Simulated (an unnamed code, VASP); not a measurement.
# PrIr2: results and run times by method

The system is a crystal of composition PrIr2. A run at the r²SCAN level (6 atoms, 4×4×4 k mesh) finished in 16 min in VASP, with 1 MPI rank on an Intel Xeon Platinum 8488C (Sapphire Rapids).

Starting cell: 6 atoms, space group Fd-3m, edges of 5.435 Å, angles of 60°, 18.92 Å³ per atom. Relaxation of cell and atoms, run with the unnamed code. Settings: plane waves to 660 eV with PAW (another set); an 8×8×8 k mesh; no spin polarisation. PBE result: relaxed volume 19.15 Å³/atom, no gap.

Another cell: 6 atoms, space group Fd-3m, edges of 5.473 Å, angles of 60°, 19.32 Å³ per atom. Single point with fields on a grid, run with VASP 6.6.1. Settings: plane waves to 800 eV with PAW (Ir, Pr); a 4×4×4 k mesh; no spin polarisation. r²SCAN took 16 min with 1 MPI rank on an Intel Xeon Platinum 8488C (Sapphire Rapids). Result: no gap, pressure −11.4 GPa.

The time of r²SCAN includes a first step with PBE, which took 3.6 min.

Each step of the r²SCAN run was launched with `mpirun -np 1 vasp_std > vasp.out`.

Times are wall-clock times, each measured once on a shared host, where other jobs can slow it. Results belong to these settings; their convergence is not shown here.
